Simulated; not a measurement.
MgY2S4 at 2 levels of theory: results, times and hardware

The system is a crystal of composition MgY2S4. A run at the r²SCAN level (14 atoms, 5×5×5 k mesh) needed 1.9 min, on 1 thread of an Arm Neoverse V1. Every run below took under five minutes.

Cell: 14 atoms, space group I-42d, edges of 7.203 Å, angles of 110.5°, 110.5° and 107.3°, 20.52 Å³ per atom. Single points with forces, stress, populations and field gradients, run with an electronic-structure code. Settings: a 5×5×5 k mesh; no spin polarisation. Each run used 1 thread of an Arm Neoverse V1.

Method  Basis        Gap (eV)  Pressure (GPa)  Largest force (eV/Å)  Wall time  Notes
PBE     PAW, 420 eV  2.28      −0.5            0.071                 45 s
r²SCAN  PAW, 500 eV  2.71      −0.9            0.133                 1.9 min    also fields on a grid

No cost ratio is given, since the runs differ in settings.

The r²SCAN run was launched with:
    dft run input.yaml --threads 1 --pin off --max-ram 2560MiB --backend cpu --events-out ev --progress --plain --runs-dir out

Each time is the wall time of a single run on a host shared with other jobs, which makes it rough. The times of the program are those of a development build of December 2026. Gaps are read on the k mesh, which can miss the band edges. The results hold for the settings shown, and need not be converged.
